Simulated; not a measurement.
The cost of calculations on Au

The system is a periodic cell of composition Au. A run at the r²SCAN level (36 atoms, 2×2×2 k mesh) finished in 4.3 s, on one NVIDIA H100 GPU and 2 threads of an AMD EPYC 7R13 (Zen 3). Every run below took under ten seconds.

Cell: 36 atoms, space group Fm-3m, edges of 8.821, 8.821 and 11.762 Å, angles of 60°, 17.98 Å³ per atom. Single points with forces and stress, computed with an electronic-structure code. Settings: a 2×2×2 k mesh; no spin polarisation. Each run used one NVIDIA H100 GPU and 2 threads of an AMD EPYC 7R13 (Zen 3).

Method  Basis                         Gap (eV)  Pressure (GPa)  Wall time
LDA     PAW (an earlier set), 420 eV  none      −11.7           2.2 s
PBE     PAW (an earlier set), 420 eV  none      0.7             4.0 s
r²SCAN  PAW (an earlier set), 500 eV  none      −2.8            4.3 s

No ratio to PBE is drawn for r²SCAN, since the runs differ in settings.

Times are wall-clock times, each measured once on a shared host, where other jobs can slow it. Other jobs may have used the GPU too. The program was a development build of December 2026, and later builds may differ in speed. The results hold for the settings shown, and need not be converged.
